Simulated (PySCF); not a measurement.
C5H5: results and run times by method

C5H5 has 10 atoms, and is taken here with a charge of +1 and with spin multiplicity 3, which need not be its ground state. A run at the PBE0-D3(BJ)/def2-TZVP level (185 basis functions) needed 8.8 s in PySCF, on 1 thread of an AMD EPYC 7B13 (Zen 3).

Neighbour distances: C–C 1.42 Å, C–H 1.09 Å. Single points, run with PySCF 2.14.0 (with in-house routines). Settings: def2-TZVP (185 functions); unrestricted; density fitting. Each run used 1 thread of an AMD EPYC 7B13 (Zen 3).

Method       Energy (hartree)  Wall time
PBE-D3(BJ)   −192.97991        15 s
HF           −191.99683        3.2 s
PBE0-D3(BJ)  −193.00173        8.8 s

At the same numerical settings on the same kind of machine, PBE0-D3(BJ) took about 0.57 times as long as PBE-D3(BJ). A ratio under one can come from fewer iterations or a quieter host.

Each time is the wall time of a single run on a shared host, where other jobs can slow it. The results hold for the settings shown, and need not be converged.
